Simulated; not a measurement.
# The cost of calculations on C2H5B2

C2H5B2 has 9 atoms, and is taken here with a charge of −1 and with spin multiplicity 1. A run at the CCSD(T)/def2-SVPD level (120 basis functions) needed 8.7 s, on 2 threads of an Arm Neoverse N1. Every run below took under ten seconds.

Neighbour distances: B–C 1.49 to 1.61 Å, B–B 1.86 Å, C–H 1.09 to 1.11 Å, B–H 1.23 Å. Single points, run with an electronic-structure code. Each run used 2 threads of an Arm Neoverse N1.

| Method | Basis | Energy (hartree) | Correlation energy (hartree) | HOMO–LUMO gap (eV) | Wall time | Notes |
| --- | --- | --- | --- | --- | --- | --- |
| PBE0 | def2-TZVPD (193 functions) | −128.79254 | – | 4.93 | 6.9 s | also forces |
| MP2 | def2-TZVPPD (233 functions) | −128.58722 | −0.56545 | – | 7.2 s | 4 frozen orbitals |
| CCSD(T) | def2-SVPD (120 functions) | −128.43517 | −0.54590 | – | 8.7 s | 4 frozen orbitals |

No ratio to PBE0/def2-TZVPD is drawn for MP2/def2-TZVPPD or CCSD(T)/def2-SVPD, since the runs differ in settings.

The CCSD(T)/def2-SVPD run was launched with `dft run input.yaml --threads 2 --pin off --max-ram 4350MiB --events-out events.jsonl --progress --plain --runs-dir runs`.

Times are wall-clock times, each measured once on a host shared with other jobs, which makes it rough. The program was a development build of December 2026, and later builds may differ in speed. Unless noted, its times include a search for a lower state from other starts. The results hold for the settings shown, and need not be converged.
